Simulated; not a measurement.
# CH4AlNO2: results and run times by method

CH4AlNO2 (SMILES [NH2][Al]([OH])[CH]=O) has 9 atoms, and is taken here as neutral and with spin multiplicity 1. A run at the CCSD(T)/def2-TZVPP level (222 basis functions) needed 1.8 min, on 2 threads of an Intel Xeon Platinum 8259CL (Cascade Lake).

Neighbour distances include: Al–O 1.69 Å, Al–N 1.76 Å, Al–C 2.01 Å, C–O 1.21 Å. Single points, run with an electronic-structure code. Hardware for each run: 2 threads of an Intel Xeon Platinum 8259CL (Cascade Lake).

| Method | Basis | Energy (hartree) | Correlation energy (hartree) | HOMO–LUMO gap (eV) | Dipole (D) | Wall time | Notes |
| --- | --- | --- | --- | --- | --- | --- | --- |
| BLYP-D4 | def2-TZVPP (222 functions) | −488.30408 | – | 2.42 | – | 2.8 s |  |
| revPBE-D4 | def2-TZVPP (222 functions) | −488.21967 | – | 2.39 | – | 2.9 s |  |
| B97M-V | def2-TZVPP (222 functions) | −488.21817 | – | 2.97 | – | 9.5 s |  |
| r²SCAN-D4 | def2-TZVPP (222 functions) | −488.18144 | – | 2.77 | 2.90 | 6.0 s | also forces |
| BHLYP-D4 | def2-TZVPP (222 functions) | −488.21335 | – | 7.42 | – | 4.1 s |  |
| HSE06-D4 | def2-TZVPP (222 functions) | −487.93173 | – | 4.09 | – | 4.3 s |  |
| PBE0-D4 | def2-TZVPP (222 functions) | −487.94961 | – | 4.89 | – | 4.0 s |  |
| PBE-QIDH | def2-TZVPP (222 functions) | −487.82277 | – | – | – | 8.0 s | 9 frozen orbitals |
| MP2 | def2-QZVPP (418 functions) | −487.48875 | −0.98300 | – | – | 27 s | 9 frozen orbitals |
| RPA@PBE | def2-TZVPP (222 functions) | −487.85592 | −1.42819 | – | – | 11 s | 9 frozen orbitals |
| CCSD(T) | def2-TZVPP (222 functions) | −487.45519 | −0.96866 | – | – | 1.8 min | 9 frozen orbitals |

At the same numerical settings on the same kind of machine, PBE-QIDH/def2-TZVPP took about 2.9 times as long as BLYP-D4/def2-TZVPP, RPA@PBE/def2-TZVPP about 3.8 times and CCSD(T)/def2-TZVPP about 38 times. No ratio to BLYP-D4/def2-TZVPP is drawn for r²SCAN-D4/def2-TZVPP or MP2/def2-QZVPP, since the runs differ in settings.

Neighbour distances at the start include: Al–O 1.72 Å, Al–N 1.78 Å, Al–C 2.02 Å, C–O 1.23 Å. Geometry optimisations, computed with an electronic-structure code.

| Method | Basis | Energy (hartree) | Dipole (D) | Wall time | Hardware |
| --- | --- | --- | --- | --- | --- |
| r²SCAN-D4 | def2-SVP (94 functions) | −487.78810 | 3.04 | 34 s | 1 thread, Intel Xeon Platinum 8488C (Sapphire Rapids) |
| PBE0-D4 | def2-TZVP (185 functions) | −487.94552 | 2.95 | 38 s | 2 threads, Intel Xeon Platinum 8259CL (Cascade Lake) |

No ratio is drawn from the two times, since the runs differ in hardware and settings.

The CCSD(T)/def2-TZVPP run was launched with `dft run in.yaml --threads 2 --pin off --events-out ev --progress --plain --max-ram 4352MiB`.

Times are wall-clock times, each measured once on a shared host, where other jobs can slow it. The program was a development build of December 2026, and later builds may differ in speed. Unless noted, its times include a search for a lower state from other starts. Results belong to these settings; their convergence is not shown here.
